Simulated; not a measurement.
# How long does HSE06 take for LiTlTe2?

The system is a crystal of composition LiTlTe2. A run at the HSE06 level (8 atoms, 4×4×4 k mesh) took 2.8 min, on one NVIDIA H100 GPU and 2 threads of an AMD EPYC 7R13 (Zen 3). Every run below took under five minutes.

Cell: 8 atoms, space group I-42d, edges of 7.968 Å, angles of 131.8°, 131.8° and 70.6°, 34.46 Å³ per atom. Single points with forces and stress, computed with an electronic-structure code. Settings: no spin polarisation.

| Method | Basis | k mesh | Gap (eV) | Pressure (GPa) | Largest force (eV/Å) | Wall time | Hardware | Notes |
| --- | --- | --- | --- | --- | --- | --- | --- | --- |
| PBE | PAW, 420 eV | 6×6×6 | 0.75 | 0.8 | 0.176 | 36 s | 2 threads, AMD EPYC 7R13 (Zen 3) | also bands on a path |
| r²SCAN | PAW, 500 eV | 4×4×4 | 1.02 | 0.0 | 0.000 | 17 s | 2 threads, Arm Neoverse V2 |  |
| HSE06 | PAW, 420 eV | 4×4×4 | 1.37 | −0.4 | 0.096 | 2.8 min | 1 × NVIDIA H100 + 2 threads, AMD EPYC 7R13 (Zen 3) | also bands on a path |
| PBE0 | PAW, 420 eV | 4×4×4 | 1.97 | −0.5 | 0.120 | 1.8 min | 1 × NVIDIA H100 + 2 threads, AMD EPYC 7R13 (Zen 3) | also bands on a path |

No ratio to PBE is drawn for r²SCAN, HSE06 or PBE0, since the runs differ in hardware and settings.

Starting cell: 8 atoms, space group I-42d, edges of 8.048 Å, angles of 132°, 132° and 70.3°, 35.28 Å³ per atom. Relaxation of cell and atoms, computed with an electronic-structure code. Settings: plane waves to 500 eV with PAW; a 6×6×6 k mesh; no spin polarisation. r²SCAN took 2.4 min on 2 threads of an AMD EPYC 7R13 (Zen 3). Result: relaxed volume 34.46 Å³/atom, gap 1.02 eV.

The r²SCAN (relaxation) run was launched with `dft run input.yaml --threads 2 --pin off --max-ram 18432MiB --backend cpu --events-out ev --progress --plain --runs-dir out`.

Times are wall-clock times, each measured once on a shared host, where other jobs can slow it. Other jobs may have used the GPU too. The program was a development build of December 2026, and later builds may differ in speed. Gaps are read on the k mesh, which can miss the band edges. Results belong to these settings; their convergence is not shown here.
